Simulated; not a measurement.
# How long does HSE06 take for CuIn31HO48?

The system is a supercell of composition CuIn31HO48 with a charge of −1 per cell. A run at the HSE06 level (81 atoms, 1×1×1 k mesh) took 5.7 min, on 8 threads of an Intel Xeon Platinum 8488C (Sapphire Rapids), building on an earlier run. Every run below took under ten minutes.

Cell: 81 atoms, edges of 10.289 Å, angles of 90°, 13.45 Å³ per atom. Single points with forces, computed with an electronic-structure code. Settings: a 1×1×1 k mesh; spin-polarised; total moment held. Hardware for each run: 8 threads of an Intel Xeon Platinum 8488C (Sapphire Rapids).

| Method | Basis | Gap (eV) | Largest force (eV/Å) | Net moment (μB) | Wall time | Notes |
| --- | --- | --- | --- | --- | --- | --- |
| PBE | PAW (an earlier set), 420 eV | 0.05 | 0.038 | 2.00 | 6.4 s | started from an earlier run |
| r²SCAN | PAW (an earlier set), 500 eV | 0.05 | 0.380 | 2.00 | 32 s |  |
| HSE06 | PAW (an earlier set), 420 eV | 0.25 | 0.598 | 2.00 | 5.7 min | started from an earlier run; also populations, field gradients and analysis of states |

No ratio to PBE is drawn for r²SCAN or HSE06, since the runs differ in settings. The gap is 0.20 eV wider with HSE06 than with PBE. At one k point in this cell, the results of HSE06 may be off.

The HSE06 run was launched with `dft run input.yaml --threads 8 --pin off --max-ram 19783MiB --backend cpu --events-out ev --progress --plain --runs-dir out`.

Times are wall-clock times, each measured once on a host shared with other jobs, which makes it rough. The program was a development build of December 2026, and later builds may differ in speed. With spin, its times can include a search for a lower state. Gaps lie between the cell's highest filled and lowest empty level on the k mesh. The results hold for the settings shown, and need not be converged.
